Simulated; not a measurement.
# The cost of calculations on CH5BOSi

CH5BOSi has 9 atoms, and is taken here as neutral and with spin multiplicity 1. A run at the CCSD(T)/def2-TZVPP level (205 basis functions) needed 68 s, on 2 threads of an Arm Neoverse V2. Every run below took under five minutes.

Neighbour distances include: Si–O 1.64 Å, Si–C 2.23 Å, B–Si 1.91 Å, C–O 1.48 Å. Single points, computed with an electronic-structure code. Settings: def2-TZVPP (205 functions). Each one ran with 2 threads of an Arm Neoverse V2.
- PBE-D4: 2.2 s; energy −430.38642 hartree
- r²SCAN-D4: 5.0 s; energy −430.60093 hartree
- B3LYP-D4: 3.0 s; energy −430.74141 hartree
- PBE0-D4: 2.9 s; energy −430.42154 hartree, HOMO–LUMO gap 5.33 eV
- ωB97M-V: 10 s; energy −430.62252 hartree
- CCSD(T) (8 frozen orbitals): 68 s; energy −429.96789 hartree, correlation energy −0.70364 hartree

With matching settings and hardware, r²SCAN-D4 took about 2.3 times as long as PBE-D4, ωB97M-V about 4.6 times and CCSD(T) about 31 times.

The CCSD(T) run was launched with `dft run in.yaml --threads 2 --pin off --events-out ev --progress --plain --max-ram 4352MiB`.

Each time is the wall time of a single run on a shared host, where other jobs can slow it. The program was a development build of December 2026, and later builds may differ in speed. Unless noted, its times include a search for a lower state from other starts. The results hold for the settings shown, and need not be converged.
